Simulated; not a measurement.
# The cost of calculations on SiH2Cl3F

SiH2Cl3F has 7 atoms, and is taken here as neutral and with spin multiplicity 1. A run at the CCSD(T)/def2-TZVPP level (227 basis functions) needed 3.6 min, on 4 threads of an AMD EPYC. Every run below took under five minutes.

Neighbour distances: Si–Cl 2.02 Å, Si–F 1.59 Å, Cl–H 1.28 Å, Si–H 1.47 Å. No bond of normal length joins SiHCl2F and HCl, which come within 2.18 Å. The geometry need not be a minimum. Single points, run with an electronic-structure code. Each run used 4 threads of an AMD EPYC.

| Method | Basis | Energy (hartree) | Correlation energy (hartree) | HOMO–LUMO gap (eV) | Wall time | Notes |
| --- | --- | --- | --- | --- | --- | --- |
| LDA | def2-TZVPP (227 functions) | −1765.14544 | – | – | 2.7 s |  |
| PBE-D4 | def2-TZVPP (227 functions) | −1770.60784 | – | – | 3.8 s |  |
| B97M-V | def2-TZVPP (227 functions) | −1770.94823 | – | – | 16 s |  |
| r²SCAN-D4 | def2-TZVPP (227 functions) | −1771.25996 | – | – | 8.0 s |  |
| HF | STO-3G (43 functions) | −1748.64469 | – | – | 0.99 s |  |
| B3LYP-D4 | def2-TZVPP (227 functions) | −1771.49059 | – | – | 8.1 s |  |
| PBE0-D4 | def2-TZVPP (227 functions) | −1770.74804 | – | 9.15 | 9.1 s |  |
| ωB97M-V | def2-TZVPP (227 functions) | −1771.30342 | – | – | 20 s |  |
| B2PLYP | def2-TZVPP (227 functions) | −1770.85490 | – | – | 15 s | 21 frozen orbitals |
| MP2 | def2-QZVPP (397 functions) | −1769.41112 | −1.04264 | – | 46 s | 21 frozen orbitals |
| RPA@PBE | def2-TZVPP (227 functions) | −1769.78604 | −1.53405 | – | 13 s | 21 frozen orbitals |
| CCSD(T) | def2-TZVPP (227 functions) | −1769.35908 | −1.04330 | – | 3.6 min | 21 frozen orbitals |

With matching settings and hardware, B2PLYP/def2-TZVPP took about 3.9 times as long as PBE-D4/def2-TZVPP, RPA@PBE/def2-TZVPP about 3.5 times and CCSD(T)/def2-TZVPP about 57 times. No ratio to PBE-D4/def2-TZVPP is drawn for MP2/def2-QZVPP, since the runs differ in settings.

The CCSD(T)/def2-TZVPP run was launched with `dft run in.yaml --threads 4 --pin off --events-out ev --progress --plain --max-ram 9574MiB`.

Each time is the wall time of a single run on a host shared with other jobs, which makes it rough. The times of the program are those of a development build of December 2026. Unless noted, its times include a search for a lower state from other starts. Results belong to these settings; their convergence is not shown here.
